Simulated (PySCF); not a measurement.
The cost of calculations on C7H12O2

C7H12O2 (SMILES CC(=O)OC1CCCC1) has 21 atoms, and is taken here as neutral and with spin multiplicity 1. A run at the PBE0/def2-SVPD level (282 basis functions) took 29 s in PySCF, on 1 thread of an Arm Neoverse V1. Every run below took under a minute.

Neighbour distances: C–O 1.20 to 1.43 Å, C–C 1.50 to 1.55 Å, C–H 1.10 Å. NMR calculation, computed with PySCF 2.14.0 (with in-house routines). Settings: pcSseg-1 (213 functions); density fitting; continuum solvent, chloroform. ωB97X-D took 49 s on 1 thread of an Arm Neoverse V1. Result: mean C shielding 126.7 ppm, mean H shielding 29.33 ppm, HOMO–LUMO gap 12.00 eV.

The geometry is the same as above. Single point, computed with PySCF 2.14.0 (with in-house routines). Settings: def2-SVPD (282 functions); density fitting; continuum solvent, chloroform. PBE0 took 29 s on 1 thread of an Arm Neoverse V1. Result: energy −423.67350 hartree, HOMO–LUMO gap 8.12 eV, dipole 2.12 D.

Each time is the wall time of a single run on a host shared with other jobs, which makes it rough. Results belong to these settings; their convergence is not shown here.
